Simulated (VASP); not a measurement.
# What PBEsol and HSE06 cost for Li8Br5Cl3

The system is a periodic cell of composition Li8Br5Cl3. A run at the HSE06 level (64 atoms, 1×1×1 k mesh) took 5.2 min in VASP, on one NVIDIA H100 GPU and 1 MPI rank on an Intel Xeon Platinum 8481C (Sapphire Rapids).

Cell: 64 atoms, space group P1, edges of 10.582 Å, angles of 90°, 18.51 Å³ per atom. Single points with forces and stress, run with VASP 6.6.1. Settings: plane waves to 520 eV with PAW (Br, Cl, Li_sv); no spin polarisation.
- PBEsol (1×1×1 shifted mesh; symmetry off): 25 min with 1 MPI rank on an Intel Xeon Platinum 8481C (Sapphire Rapids); gap 5.70 eV, largest force 0.016 eV/Å
- HSE06 (1×1×1 mesh; PRECFOCK = Fast): 5.2 min on one NVIDIA H100 GPU and 1 MPI rank on an Intel Xeon Platinum 8481C (Sapphire Rapids); gap 6.62 eV, largest force 0.099 eV/Å

No cost ratio is given, since the runs differ in hardware and settings. The time of HSE06 includes a first step with PBE, which took 79 s.

Each step of the HSE06 run was launched with `mpirun -np 1 vasp_gam > vasp.out`.

Times are wall-clock times, each measured once on a shared host, where other jobs can slow it. Gaps are read on the k mesh, which can miss the band edges. The results hold for the settings shown, and need not be converged.
